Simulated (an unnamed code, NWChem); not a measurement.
# The cost of calculations on C2H9BSSi

C2H9BSSi (SMILES BC(C)[SiH2]S) has 14 atoms, and is taken here as neutral and with spin multiplicity 1. A run at the B3LYP/6-31G* level (101 basis functions) needed 46 s in NWChem, on 1 thread of an Intel Xeon Platinum 8559C (Emerald Rapids).

Neighbour distances include: Si–S 2.13 Å, Si–C 1.92 Å, C–C 1.53 Å, B–C 1.53 Å. Single points with forces, run with NWChem 7.3.0. Each run used 1 thread of an Intel Xeon Platinum 8559C (Emerald Rapids).
- HF (3-21G, 71 functions): 8.1 s; energy −788.03017 hartree, HOMO–LUMO gap 13.01 eV, dipole 2.67 D
- B3LYP (6-31G*, 101 functions; Cartesian functions): 46 s; energy −794.17543 hartree, HOMO–LUMO gap 6.07 eV, dipole 2.13 D

No cost ratio is given, since the runs differ in settings.

Neighbour distances at the start include: Si–S 2.21 Å, Si–C 1.91 Å, C–C 1.50 Å, B–C 1.54 Å. Geometry optimisation, run with the unnamed code. Settings: def2-SVP (123 functions), PBE-D4. Result: energy −793.39427 hartree, dipole 2.03 D.

The B3LYP/6-31G* run was launched with `nwchem m1.nw > m1.out`.

Times are wall-clock times, each measured once on a host shared with other jobs, which makes it rough. The unnamed code was a development build of December 2026. The results hold for the settings shown, and need not be converged.
